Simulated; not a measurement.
# How long does CCSD(T) take for C2H5LiSi?

C2H5LiSi has 9 atoms, and is taken here as neutral and with spin multiplicity 1. A run at the CCSD(T)/def2-TZVPP level (193 basis functions) finished in 51 s, on 2 threads of an Arm Neoverse V1.

Neighbour distances include: Si–C 1.83 Å, C–C 1.34 Å, Li–C 1.87 to 2.10 Å, Si–H 1.49 to 1.50 Å. Single points, run with an electronic-structure code. Settings: def2-TZVPP (193 functions). Hardware for each run: 2 threads of an Arm Neoverse V1.
- PBE-D4: 2.4 s; energy −375.93278 hartree
- r²SCAN-D4: 5.5 s; energy −376.13400 hartree
- B3LYP-D4: 3.3 s; energy −376.26304 hartree
- PBE0-D4: 3.3 s; energy −375.97613 hartree, HOMO–LUMO gap 4.39 eV
- ωB97M-V: 12 s; energy −376.14090 hartree
- CCSD(T) (7 frozen orbitals): 51 s; energy −375.57486 hartree, correlation energy −0.56116 hartree

At the same numerical settings on the same kind of machine, r²SCAN-D4 took about 2.3 times as long as PBE-D4, ωB97M-V about 5.1 times and CCSD(T) about 21 times.

The CCSD(T) run was launched with `dft run in.yaml --threads 2 --pin off --events-out ev --progress --plain --max-ram 4352MiB`.

Times are wall-clock times, each measured once on a shared host, where other jobs can slow it. The times of the program are those of a development build of December 2026. Unless noted, its times include a search for a lower state from other starts. Results belong to these settings; their convergence is not shown here.
